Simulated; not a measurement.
What PBE and HSE06 cost for RbNH2

The system is a crystal of composition RbNH2. A run at the HSE06 level (8 atoms, 4×4×2 k mesh) finished in 39 s, on 4 threads of an Arm Neoverse V1.

Cell: 8 atoms, space group P2_1/m, edges of 4.823, 3.955 and 6.419 Å, angles of 90°, 97.9° and 90°, 15.16 Å³ per atom. Single points with forces, stress and bands on a path, computed with an electronic-structure code. Settings: no spin polarisation. Each run used 4 threads of an Arm Neoverse V1.

Method  Basis        k mesh  Gap (eV)  Pressure (GPa)  Largest force (eV/Å)  Wall time  Notes
PBE     PAW, 420 eV  6×6×4   2.06      1.5             0.345                 4.6 s      also fields on a grid
r²SCAN  PAW, 500 eV  6×6×4   2.53      0.0             0.004                 7.8 s      also fields on a grid
HSE06   PAW, 420 eV  4×4×2   3.36      0.3             0.121                 39 s
PBE0    PAW, 420 eV  4×4×2   4.09      0.3             0.125                 38 s

No ratio to PBE is drawn for r²SCAN, HSE06 or PBE0, since the runs differ in settings.

Starting cell: 8 atoms, space group P2_1/m, edges of 4.924, 4.056 and 6.574 Å, angles of 90°, 98.6° and 90°, 16.23 Å³ per atom. Relaxation of cell and atoms, computed with an electronic-structure code. Further output: fields on a grid. Settings: plane waves to 500 eV with PAW; a 6×6×4 k mesh; no spin polarisation. r²SCAN took 45 s on 4 threads of an Arm Neoverse V1. Result: relaxed volume 15.16 Å³/atom, gap 2.53 eV.

The HSE06 run was launched with:
    dft run input.yaml --threads 4 --pin off --max-ram 5529MiB --backend cpu --events-out ev --progress --plain --runs-dir out

Each time is the wall time of a single run on a shared host, where other jobs can slow it. The program was a development build of December 2026, and later builds may differ in speed. Gaps are read on the k mesh, which can miss the band edges. Results belong to these settings; their convergence is not shown here.
